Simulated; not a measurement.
# Timings for C2H6O2Sn: LDA, CCSD(T) and more

C2H6O2Sn (SMILES CC(=O)[O][SnH3]) has 11 atoms, and is taken here as neutral and with spin multiplicity 1. A run at the CCSD(T)/def2-TZVPP level (258 basis functions) needed 4.5 min, on 4 threads of an Arm Neoverse V2.

Neighbour distances include: Sn–O 2.05 Å, C–O 1.22 to 1.31 Å, C–C 1.50 Å, Sn–H 1.70 to 1.71 Å. Single points, computed with an electronic-structure code. Each run used 4 threads of an Arm Neoverse V2.

| Method | Basis | Energy (hartree) | Correlation energy (hartree) | HOMO–LUMO gap (eV) | Dipole (D) | Wall time | Notes |
| --- | --- | --- | --- | --- | --- | --- | --- |
| LDA | def2-TZVPP (258 functions) | −442.53311 | – | 5.10 | – | 1.1 s | core potential |
| BLYP-D4 | def2-TZVPP (258 functions) | −444.58691 | – | 5.14 | – | 1.9 s | core potential |
| B97M-V | def2-TZVPP (258 functions) | −444.65339 | – | 5.80 | – | 8.5 s | core potential |
| r²SCAN-D4 | def2-TZVPP (258 functions) | −444.65091 | – | 5.87 | 0.93 | 4.0 s | core potential; also forces |
| CAM-B3LYP-D4 | def2-TZVPP (258 functions) | −444.58728 | – | 9.82 | – | 3.2 s | core potential |
| HSE06-D4 | def2-TZVPP (258 functions) | −444.42738 | – | 6.78 | – | 2.9 s | core potential |
| PBE0-D4 | def2-TZVPP (258 functions) | −444.44117 | – | 7.54 | – | 2.6 s | core potential |
| B2PLYP | def2-TZVPP (258 functions) | −444.30737 | – | – | – | 5.0 s | 8 frozen orbitals; core potential |
| MP2 | x2c-TZVPPall (268 functions) | −6404.25480 | −1.14704 | – | – | 14 s | 22 frozen orbitals; also forces |
| RPA@PBE | def2-TZVPP (258 functions) | −444.09438 | −1.74653 | – | – | 7.5 s | 8 frozen orbitals; core potential |
| CCSD(T) | def2-TZVPP (258 functions) | −443.61736 | −1.19217 | – | – | 4.5 min | 8 frozen orbitals; core potential |

At the same numerical settings on the same kind of machine, B2PLYP/def2-TZVPP took about 4.6 times as long as LDA/def2-TZVPP, RPA@PBE/def2-TZVPP about 6.8 times and CCSD(T)/def2-TZVPP about 250 times. No ratio to LDA/def2-TZVPP is drawn for r²SCAN-D4/def2-TZVPP or MP2/x2c-TZVPPall, since the runs differ in settings.

The CCSD(T)/def2-TZVPP run was launched with `dft run in.yaml --threads 4 --pin off --events-out ev --progress --plain --max-ram 10444MiB`.

Times are wall-clock times, each measured once on a shared host, where other jobs can slow it. The program was a development build of December 2026, and later builds may differ in speed. Unless noted, its times include a search for a lower state from other starts. The results hold for the settings shown, and need not be converged.
